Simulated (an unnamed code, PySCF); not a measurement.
# Timings for C3H8GeN2: PW91, PBE0 and more

C3H8GeN2 (SMILES CC#[C][GeH]([NH2])[NH2]) has 14 atoms, and is taken here as neutral and with spin multiplicity 1. A TDDFT calculation at the PBE0/def2-SVPD level (202 basis functions) finished in 50 s in PySCF, on 1 thread of an Intel Xeon Platinum 8375C (Ice Lake).

Neighbour distances include: Ge–N 1.81 Å, Ge–C 1.91 Å, C–C 1.21 to 1.45 Å, Ge–H 1.52 Å. TDDFT calculations with polarisability, computed with PySCF 2.14.0 (with in-house routines). Settings: density fitting. Each one ran with 1 thread of an Intel Xeon Platinum 8375C (Ice Lake).
- PW91 (Sadlej pVTZ, 256 functions; 6 singlets; Tamm–Dancoff): 62 s; lowest singlet excitation 5.07 eV, HOMO–LUMO gap 5.02 eV
- PBE0 (def2-SVPD, 202 functions; 6 singlets and 2 triplets; also fields on a grid): 50 s; lowest singlet excitation 6.06 eV, HOMO–LUMO gap 7.50 eV
- WP04 (6-311G**, 182 functions; 6 singlets and 2 triplets): 22 s; lowest singlet excitation 6.08 eV, HOMO–LUMO gap 6.62 eV

No ratio to PW91 is drawn for PBE0/def2-SVPD or WP04/6-311G**, since the runs differ in settings.

Neighbour distances include: Ge–N 1.81 Å, Ge–C 1.91 Å, C–C 1.21 to 1.45 Å, Ge–H 1.52 Å. Single point, computed with the unnamed code. Settings: def2-SVP (142 functions); no search from other starts. r²SCAN-D4 result: energy −2305.03672 hartree.

The r²SCAN-D4/def2-SVP run was launched with `dft run input.yaml --threads 4 --pin off --max-ram 7830MiB --events-out events.jsonl --progress --plain --runs-dir runs`.

Each time is the wall time of a single run on a shared host, where other jobs can slow it. The unnamed code was a development build of December 2026. Results belong to these settings; their convergence is not shown here.
